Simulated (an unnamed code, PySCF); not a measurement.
# How long does CCSD(T) take for C5H11ClSi?

C5H11ClSi (SMILES [SiH3]C1CCCC1Cl) has 18 atoms, and is taken here as neutral and with spin multiplicity 1. A run at the CCSD(T)/def2-SVP level (161 basis functions) took 69 s in the unnamed code, on 2 threads of an Arm Neoverse V2.

Neighbour distances include: C–Cl 1.79 Å, Si–C 1.91 Å, C–C 1.52 to 1.54 Å, Si–H 1.46 to 1.47 Å. NMR calculations, run with PySCF 2.14.0 (with in-house routines). Settings: density fitting. Each one ran with 1 thread of an Intel Xeon Platinum 8488C (Sapphire Rapids).
- BLYP (def2-SVP, 161 functions; also field gradients and fields on a grid): mean C shielding 146.6 ppm, mean H shielding 29.21 ppm, HOMO–LUMO gap 6.53 eV
- revPBE (STO-3G, 54 functions): mean C shielding 190.8 ppm, mean H shielding 31.30 ppm, HOMO–LUMO gap 7.84 eV
- PBE0 (pcSseg-1, 188 functions): mean C shielding 144.3 ppm, mean H shielding 29.04 ppm, HOMO–LUMO gap 8.81 eV

No ratio to BLYP/def2-SVP is drawn for PBE0/pcSseg-1, since the runs differ in settings.

Another geometry was used too. Neighbour distances include: C–Cl 1.84 Å, Si–C 1.90 Å, C–C 1.53 to 1.56 Å, Si–H 1.49 Å. Single points, run with the unnamed code. Hardware for each run: 2 threads of an Arm Neoverse V2.
- MP2 (def2-TZVPP, 393 functions; 15 frozen orbitals): 21 s; energy −945.44337 hartree, correlation energy −1.17623 hartree
- CCSD(T) (def2-SVP, 161 functions; 15 frozen orbitals): 69 s; energy −944.85932 hartree, correlation energy −1.06087 hartree

No cost ratio is given, since the runs differ in settings.

Neighbour distances include: C–Cl 1.79 Å, Si–C 1.91 Å, C–C 1.52 to 1.54 Å, Si–H 1.46 to 1.47 Å. Single point, computed with the unnamed code. Settings: def2-SVP (161 functions); no search from other starts. r²SCAN-D4 took 2.8 s on 4 threads of an Arm Neoverse V1. Result: energy −946.28903 hartree.

The CCSD(T)/def2-SVP run was launched with `dft run input.yaml --threads 2 --pin off --max-ram 5220MiB --events-out events.jsonl --progress --plain --runs-dir runs`.

Each time is the wall time of a single run on a shared host, where other jobs can slow it. The times of the unnamed code are those of a development build of December 2026. Unless noted, its times include a search for a lower state from other starts. Results belong to these settings; their convergence is not shown here.
